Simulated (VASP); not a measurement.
# HoSb at 4 levels of theory: results, times and hardware

The system is a crystal of composition HoSb. A run at the PBE0 level (2 atoms, 4×4×4 k mesh) finished in 1.8 h in VASP, with 1 MPI rank on an AMD EPYC 7R13 (Zen 3).

Cell: 2 atoms, space group Fm-3m, edges of 4.335 Å, angles of 60°, 28.79 Å³ per atom. Single points, run with VASP 6.6.1.
- PBE (plane waves to 520 eV with PAW (Ho, Sb); 6×6×6 mesh; spin-polarised; also populations): 95 s with 1 MPI rank on an Intel Xeon 6975P-C (Granite Rapids); no gap, pressure 3.4 GPa, net moment 3.79 μB
- PBEsol (plane waves to 600 eV with PAW (Ho, Sb); 6×6×6 mesh; no spin polarisation): 49 s with 1 MPI rank on an AMD EPYC (Zen 5); no gap, pressure −0.1 GPa
- r²SCAN (plane waves to 800 eV with PAW (Ho, Sb); 7×7×7 mesh; spin-polarised; also populations and fields on a grid): 6.0 min with 1 MPI rank on an Intel Xeon; no gap, pressure 3.3 GPa, net moment 3.79 μB
- PBE0 (plane waves to 520 eV with PAW (Ho, Sb); 4×4×4 mesh; spin-polarised; also populations): 1.8 h with 1 MPI rank on an AMD EPYC 7R13 (Zen 3); no gap, pressure 3.9 GPa, net moment 3.53 μB

No ratio to PBE is drawn for r²SCAN or PBE0, since the runs differ in hardware and settings. The times of r²SCAN and PBE0 include a first step with PBE, which took 2.0 min and 43 s. A busy host probably lengthened the run of PBE0.

Each step of the PBE0 run was launched with `mpirun -np 1 vasp_std > vasp.out`.

Times are wall-clock times, each measured once on a host shared with other jobs, which makes it rough. Some runs may not have reached the lowest state. The results hold for the settings shown, and need not be converged.
